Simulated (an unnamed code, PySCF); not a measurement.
C5H3ClFP at 3 levels of theory: results, times and hardware

C5H3ClFP (SMILES Fc1ccc(Cl)cp1) has 11 atoms, and is taken here as neutral and with spin multiplicity 1. An NMR calculation at the PBE0/pcSseg-1 level (165 basis functions) finished in 21 s in PySCF, on 1 thread of an Intel Xeon at 2.6 GHz.

Neighbour distances include: C–Cl 1.74 Å, C–P 1.73 to 1.74 Å, C–F 1.35 Å, C–C 1.38 to 1.39 Å. NMR calculations with field gradients, computed with PySCF 2.14.0 (with in-house routines). Settings: density fitting. Each one ran with 1 thread of an Intel Xeon at 2.6 GHz.

Method  Basis                          Mean C shielding (ppm)  Mean H shielding (ppm)  HOMO–LUMO gap (eV)  Wall time  Notes
KT2     6-311+G(2d,p) (250 functions)  47.8                    24.02                   3.50                61 s       also a triplet excitation
PBE0    pcSseg-1 (165 functions)       29.5                    23.57                   5.26                21 s

No cost ratio is given, since the runs differ in settings.

Neighbour distances include: C–Cl 1.74 Å, C–P 1.73 to 1.74 Å, C–F 1.35 Å, C–C 1.38 to 1.39 Å. Single point, computed with the unnamed code. Settings: def2-SVP (135 functions); no search from other starts. r²SCAN-D4 result: energy −1093.04026 hartree, HOMO–LUMO gap 3.77 eV.

The r²SCAN-D4/def2-SVP run was launched with:
    dft run input.yaml --threads 2 --pin off --max-ram 5220MiB --events-out events.jsonl --progress --plain --runs-dir runs

Times are wall-clock times, each measured once on a shared host, where other jobs can slow it. The results hold for the settings shown, and need not be converged.
